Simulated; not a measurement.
# The cost of calculations on Cs2PbH4

The system is a crystal of composition Cs2PbH4. A relaxation of cell and atoms at the r²SCAN+rVV10 level (7 atoms, 6×6×6 k mesh) finished in 30 s, on 4 threads of an Arm Neoverse V2. Every run below took under five minutes.

Starting cell: 7 atoms, space group I4/mmm, edges of 6.268 Å, angles of 117.2°, 117.2° and 94.9°, 25.82 Å³ per atom. Relaxation of cell and atoms, computed with an electronic-structure code. Further output: fields on a grid. Settings: plane waves to 500 eV with PAW; a 6×6×6 k mesh; no spin polarisation. r²SCAN+rVV10 took 30 s on 4 threads of an Arm Neoverse V2. Result: relaxed volume 26.33 Å³/atom, no gap.

Starting cell: 7 atoms, space group P1, edges of 6.183, 6.127 and 6.245 Å, angles of 117.2°, 116.8° and 93.8°, 25.20 Å³ per atom. Relaxation of cell and atoms, computed with an electronic-structure code. Settings: plane waves to 420 eV with PAW; a 4×4×4 k mesh; no spin polarisation. PBEsol took 1.9 min on 4 threads of an Arm Neoverse V2. Result: relaxed volume 27.11 Å³/atom, gap 1.51 eV.

The r²SCAN+rVV10 run was launched with `dft run input.yaml --threads 4 --pin off --max-ram 4608MiB --backend cpu --events-out ev --progress --plain --runs-dir out`.

Times are wall-clock times, each measured once on a shared host, where other jobs can slow it. The times of the program are those of a development build of December 2026. Gaps are read on the k mesh, which can miss the band edges. Results belong to these settings; their convergence is not shown here.
